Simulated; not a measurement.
# C8H14MnO6: results and run times by method

C8H14MnO6 has 29 atoms, and is taken here as neutral and with spin multiplicity 6, which need not be its ground state. A run at the RPA@PBE/def2-TZVP level (563 basis functions) finished in 8.5 s, on one NVIDIA H100 GPU and 2 threads of an AMD EPYC 7R13 (Zen 3), building on an earlier run. Every run below took under ten seconds.

Neighbour distances include: Mn–O 2.10 to 2.25 Å, C–O 1.26 to 1.43 Å, C–C 1.41 Å, O–H 0.97 Å. Single points, computed with an electronic-structure code. Settings: unrestricted; no search from other starts. Each run used one NVIDIA H100 GPU and 2 threads of an AMD EPYC 7R13 (Zen 3).

| Method | Basis | Energy (hartree) | Correlation energy (hartree) | Dipole (D) | Wall time | Notes |
| --- | --- | --- | --- | --- | --- | --- |
| BLYP-D4 | def2-TZVP (563 functions) | −1915.94479 | – | – | 3.5 s | density fitting; started from an earlier run |
| PBE-D4 | def2-TZVP (563 functions) | −1914.95019 | – | 2.06 | 4.2 s | density fitting; started from an earlier run; also forces |
| r²SCAN-D4 | def2-TZVP (563 functions) | −1915.64104 | – | – | 5.5 s | density fitting; started from an earlier run |
| HF | 6-31G (181 functions) | −1909.80526 | – | – | 1.7 s |  |
| B3LYP-D4 | 6-31G (181 functions) | −1915.46661 | – | – | 3.0 s |  |
| HSE06-D4 | def2-TZVP (563 functions) | −1914.94851 | – | – | 4.3 s | density fitting; started from an earlier run |
| PBE0-D4 | def2-TZVP (563 functions) | −1914.99469 | – | 2.19 | 4.5 s | density fitting; started from an earlier run; also forces |
| B2PLYP | def2-TZVP (563 functions) | −1915.26607 | – | – | 7.0 s | 19 frozen orbitals; density fitting; started from an earlier run |
| MP2 | def2-TZVP (563 functions) | −1913.59078 | −3.05566 | – | 6.0 s | 19 frozen orbitals; started from an earlier run |
| RPA@PBE | def2-TZVP (563 functions) | −1915.08977 | −4.79413 | – | 8.5 s | 19 frozen orbitals; started from an earlier run |

No ratio to PBE-D4/def2-TZVP is drawn for the higher levels, because of different settings or a start from an earlier run.

The RPA@PBE/def2-TZVP run was launched with `dft run in.yaml --threads 2 --pin off --events-out ev --progress --plain --max-ram 31744MiB --backend cuda --devices 0, --max-vram 18GiB`.

Times are wall-clock times, each measured once on a shared host, where other jobs can slow it. Other jobs may have used the GPU too. The program was a development build of December 2026, and later builds may differ in speed. The results hold for the settings shown, and need not be converged.
